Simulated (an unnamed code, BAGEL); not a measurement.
# Timings for GaSiH5S: HF and r²SCAN50

GaSiH5S has 8 atoms, and is taken here with a charge of +1 and with spin multiplicity 2. A run at the r²SCAN50-D3(BJ)/ANO-RCC-VTZP level (181 basis functions) needed 2.2 min in the unnamed code, on 2 threads of an Intel Xeon Platinum 8259CL (Cascade Lake). Every run below took under five minutes.

Neighbour distances include: Ga–S 2.20 Å, Ga–Si 2.40 Å, Ga–H 1.57 Å, S–H 1.34 Å. Single point with forces, computed with the unnamed code. Settings: ANO-RCC-VTZP (181 functions); unrestricted. r²SCAN50-D3(BJ) took 2.2 min on 2 threads of an Intel Xeon Platinum 8259CL (Cascade Lake). Result: energy −2635.80237 hartree.

Another geometry was used too. Neighbour distances include: Ga–S 2.24 Å, Ga–Si 2.42 Å, Ga–H 1.62 Å, S–H 1.33 Å. Single point, computed with BAGEL 1.2.2. Settings: cc-pVDZ (88 functions); unrestricted; density fitting with qzvpp-jkfit. HF took 7.8 s on 1 thread of an Intel Xeon 6975P-C (Granite Rapids). Result: energy −2612.27241 hartree.

The r²SCAN50-D3(BJ)/ANO-RCC-VTZP run was launched with `dft run in.yaml --threads 2 --pin off --events-out ev --progress --plain --max-ram 4352MiB`.

Times are wall-clock times, each measured once on a host shared with other jobs, which makes it rough. The unnamed code was a development build of December 2026, and later builds may differ in speed. Unless noted, its times include a search for a lower state from other starts. Results belong to these settings; their convergence is not shown here.
